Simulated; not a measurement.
# The cost of calculations on BGeSiH5O

BGeSiH5O (SMILES O=[B][GeH2][SiH3]) has 9 atoms, and is taken here as neutral and with spin multiplicity 3, which need not be its ground state. A run at the PBE0/def2-TZVPD level (219 basis functions) needed 53 s, on 2 threads of an Arm Neoverse V1. Every run below took under a minute.

Neighbour distances include: Ge–Si 2.41 Å, B–Ge 2.05 Å, B–O 1.22 Å, Ge–H 1.55 Å. Single point, run with an electronic-structure code. Settings: def2-TZVPD (219 functions); unrestricted. PBE0 took 53 s on 2 threads of an Arm Neoverse V1. Result: energy −2468.94513 hartree.

Another geometry was used too. Neighbour distances include: Ge–Si 2.34 Å, B–Ge 1.98 Å, B–O 1.19 Å, Ge–H 1.51 Å. Single point, run with an electronic-structure code. Settings: def2-SVP (103 functions); unrestricted; no search from other starts. r²SCAN-D4 took 5.4 s on 2 threads of an Arm Neoverse V1. Result: energy −2468.87095 hartree.

The PBE0/def2-TZVPD run was launched with `dft run input.yaml --threads 2 --pin off --max-ram 4350MiB --events-out events.jsonl --progress --plain --runs-dir runs`.

Each time is the wall time of a single run on a shared host, where other jobs can slow it. The times of the program are those of a development build of December 2026. Unless noted, its times include a search for a lower state from other starts. The results hold for the settings shown, and need not be converged.
